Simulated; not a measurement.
# Timings for C5H7PS: HF and r²SCAN

C5H7PS (SMILES CPc1ccsc1) has 14 atoms, and is taken here as neutral and with spin multiplicity 1. A run at the r²SCAN-D4/def2-SVP level (141 basis functions) took 2.0 s, on 4 threads of an Arm Neoverse V1. Every run below took under ten seconds.

Neighbour distances include: C–S 1.72 Å, C–P 1.82 to 1.86 Å, C–C 1.35 to 1.42 Å, P–H 1.40 Å. Single points, computed with an electronic-structure code. Hardware for each run: 4 threads of an Arm Neoverse V1.
- r²SCAN-D4 (def2-SVP, 141 functions; no search from other starts): 2.0 s; energy −933.73283 hartree
- HF (STO-3G, 50 functions): 0.20 s; energy −921.18196 hartree

No cost ratio is given, since the runs differ in settings.

The r²SCAN-D4/def2-SVP run was launched with `dft run input.yaml --threads 4 --pin off --max-ram 7830MiB --events-out events.jsonl --progress --plain --runs-dir runs`.

Each time is the wall time of a single run on a host shared with other jobs, which makes it rough. The program was a development build of December 2026, and later builds may differ in speed. Unless noted, its times include a search for a lower state from other starts. The results hold for the settings shown, and need not be converged.
